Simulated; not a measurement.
# The cost of calculations on W31SiSe63

The system is a supercell of composition W31SiSe63. A run at the HSE06 level (95 atoms, 1×1×1 shifted k mesh) took 92 s, on one NVIDIA H100 GPU and 4 threads of an AMD EPYC 7R13 (Zen 3). Every run below took under five minutes.

Cell: 95 atoms, edges of 13.000, 13.000 and 12.826 Å, angles of 90°, 90° and 120°, 19.76 Å³ per atom. Single points with forces, computed with an electronic-structure code. Settings: a 1×1×1 shifted k mesh; no spin polarisation. Each run used one NVIDIA H100 GPU and 4 threads of an AMD EPYC 7R13 (Zen 3).
- r²SCAN (plane waves to 500 eV with PAW (an earlier set)): 9.4 s; gap 0.38 eV, largest force 0.399 eV/Å
- HSE06 (plane waves to 420 eV with PAW (an earlier set)): 92 s; gap 0.74 eV, largest force 0.604 eV/Å

No ratio is drawn from the two times, since the runs differ in settings.

Times are wall-clock times, each measured once on a shared host, where other jobs can slow it. Other jobs may have used the GPU too. The times of the program are those of a development build of December 2026. Gaps lie between the cell's highest filled and lowest empty level on the k mesh. Results belong to these settings; their convergence is not shown here.
